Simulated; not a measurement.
# What PBE and HSE06 cost for Sr2CuO2Br

The system is a crystal of composition Sr2CuO2Br. A run at the HSE06 level (6 atoms, 4×4×4 k mesh) needed 34 s, on one NVIDIA H100 GPU and 2 threads of an AMD EPYC 7R13 (Zen 3). Every run below took under five minutes.

Cell: 6 atoms, space group R-3m, edges of 9.721 Å, angles of 24°, 22.27 Å³ per atom. Single points with forces and stress, run with an electronic-structure code. Settings: no spin polarisation.

| Method | Basis | k mesh | Gap (eV) | Pressure (GPa) | Largest force (eV/Å) | Wall time | Hardware | Notes |
| --- | --- | --- | --- | --- | --- | --- | --- | --- |
| PBE | PAW, 420 eV | 8×8×8 | 2.41 | 1.5 | 0.285 | 11 s | 2 threads, AMD EPYC 7R13 (Zen 3) | also bands on a path and fields on a grid |
| r²SCAN | PAW, 500 eV | 6×6×6 | 2.85 | 0.0 | 0.002 | 14 s | 2 threads, Arm Neoverse V1 |  |
| HSE06 | PAW, 420 eV | 4×4×4 | 4.22 | 0.4 | 0.092 | 34 s | 1 × NVIDIA H100 + 2 threads, AMD EPYC 7R13 (Zen 3) | also bands on a path |
| PBE0 | PAW, 420 eV | 4×4×4 | 4.96 | 0.3 | 0.088 | 34 s | 1 × NVIDIA H100 + 2 threads, AMD EPYC 7R13 (Zen 3) | also bands on a path |

No ratio to PBE is drawn for r²SCAN, HSE06 or PBE0, since the runs differ in hardware and settings.

Starting cell: 6 atoms, space group R-3m, edges of 9.845 Å, angles of 23.8°, 22.82 Å³ per atom. Relaxations of cell and atoms, computed with an electronic-structure code. Further output: fields on a grid. Settings: a 6×6×6 k mesh; no spin polarisation. Each one ran with 2 threads of an AMD EPYC 7R13 (Zen 3).

| Method | Basis | Relaxed volume (Å³/atom) | Gap (eV) | Wall time |
| --- | --- | --- | --- | --- |
| LDA | PAW, 420 eV | 20.82 | 2.49 | 40 s |
| r²SCAN | PAW, 500 eV | 22.27 | 2.85 | 62 s |

No ratio is drawn from the two times, since the runs differ in settings.

The r²SCAN (relaxation) run was launched with `dft run input.yaml --threads 2 --pin off --max-ram 18432MiB --backend cpu --events-out ev --progress --plain --runs-dir out`.

Each time is the wall time of a single run on a host shared with other jobs, which makes it rough. Other jobs may have used the GPU too. The program was a development build of December 2026, and later builds may differ in speed. Gaps are read on the k mesh, which can miss the band edges. Results belong to these settings; their convergence is not shown here.
